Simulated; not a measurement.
# Si4H6 at 6 levels of theory: results, times and hardware

Si4H6 has 10 atoms, and is taken here as neutral and with spin multiplicity 1. A run at the CCSD(T)/def2-TZVPP level (252 basis functions) took 3.4 min, on 4 threads of an Arm Neoverse V2, building on an earlier run. Every run below took under five minutes.

Neighbour distances: Si–Si 2.31 to 2.42 Å, Si–H 1.50 Å. Single points, run with an electronic-structure code. Settings: no search from other starts; started from an earlier run. Hardware for each run: 4 threads of an Arm Neoverse V2.

| Method | Basis | Energy (hartree) | Correlation energy (hartree) | HOMO–LUMO gap (eV) | Dipole (D) | Wall time | Notes |
| --- | --- | --- | --- | --- | --- | --- | --- |
| LDA | def2-TZVP (184 functions) | −1156.89362 | – | 3.58 | – | 0.85 s |  |
| PBE-D4 | def2-TZVP (184 functions) | −1160.97394 | – | 3.59 | 0.11 | 1.7 s | also forces |
| r²SCAN-D4 | def2-TZVP (184 functions) | −1161.45820 | – | 3.92 | – | 3.1 s |  |
| PBE0-D4 | def2-TZVP (184 functions) | −1161.08475 | – | 5.23 | – | 2.5 s |  |
| PBE-QIDH | def2-TZVP (184 functions) | −1160.71569 | – | – | – | 3.2 s | 20 frozen orbitals |
| CCSD(T) | def2-TZVPP (252 functions) | −1159.76062 | −0.57575 | – | – | 3.4 min | 20 frozen orbitals |

No ratio to PBE-D4/def2-TZVP is drawn for the higher levels, since the runs differ in settings.

The CCSD(T)/def2-TZVPP run was launched with `dft run in.yaml --threads 4 --pin off --events-out ev --progress --plain --max-ram 3916MiB`.

Each time is the wall time of a single run on a shared host, where other jobs can slow it. The times of the program are those of a development build of December 2026. The results hold for the settings shown, and need not be converged.
